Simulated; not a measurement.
# Timings for GaP2: PBE and r²SCAN

The system is a crystal of composition GaP2. A run at the r²SCAN level (12 atoms, 6×6×6 k mesh) took 25 s, on 1 thread of an Intel Xeon 6975P-C (Granite Rapids). Every run below took under a minute.

Cell: 12 atoms, space group Pa-3, edges of 6.023 Å, angles of 90°, 18.21 Å³ per atom. Single points with forces and stress, computed with an electronic-structure code. Settings: no spin polarisation. Each one ran with 1 thread of an Intel Xeon 6975P-C (Granite Rapids).
- PBE (plane waves to 420 eV with PAW; 4×4×4 mesh): 6.5 s; no gap, pressure 0.1 GPa, largest force 0.071 eV/Å
- r²SCAN (plane waves to 500 eV with PAW; 6×6×6 mesh): 25 s; no gap, pressure −1.9 GPa, largest force 0.182 eV/Å

No ratio is drawn from the two times, since the runs differ in settings.

The r²SCAN run was launched with `dft run input.yaml --threads 1 --pin off --max-ram 2560MiB --backend cpu --events-out ev --progress --plain --runs-dir out`.

Each time is the wall time of a single run on a shared host, where other jobs can slow it. The times of the program are those of a development build of December 2026. The results hold for the settings shown, and need not be converged.
